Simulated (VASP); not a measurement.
LuSi2F2 at 2 levels of theory: results, times and hardware

The system is a crystal of composition LuSi2F2. A run at the HSE06 level (5 atoms, 3×3×3 k mesh) took 14 min in VASP, with 1 MPI rank on an Intel Xeon Platinum 8488C (Sapphire Rapids).

Cell: 5 atoms, space group I4/mmm, edges of 3.898, 3.898 and 5.482 Å, angles of 69.2°, 69.2° and 90°, 14.40 Å³ per atom. Single points with forces and stress, computed with VASP 6.6.1. Settings: no spin polarisation.

Method  Basis                    k mesh  Gap (eV)  Pressure (GPa)  Largest force (eV/Å)  Wall time  Hardware
PBE     PAW (F, Lu, Si), 600 eV  9×9×9   none      12.8            2.871                 1.8 min    1 MPI rank, Intel Xeon
HSE06   PAW (F, Lu, Si), 520 eV  3×3×3   none      11.9            2.986                 14 min     1 MPI rank, Intel Xeon Platinum 8488C (Sapphire Rapids)

No ratio is drawn from the two times, since the runs differ in hardware and settings. The forces show that the atoms are well away from equilibrium. The time of HSE06 includes a first step with PBE, which took 13 s.

Each step of the HSE06 run was launched with:
    mpirun -np 1 vasp_std > vasp.out

Each time is the wall time of a single run on a shared host, where other jobs can slow it. The 3×3×3 mesh is coarse, and a denser one would cost more. The results hold for the settings shown, and need not be converged.
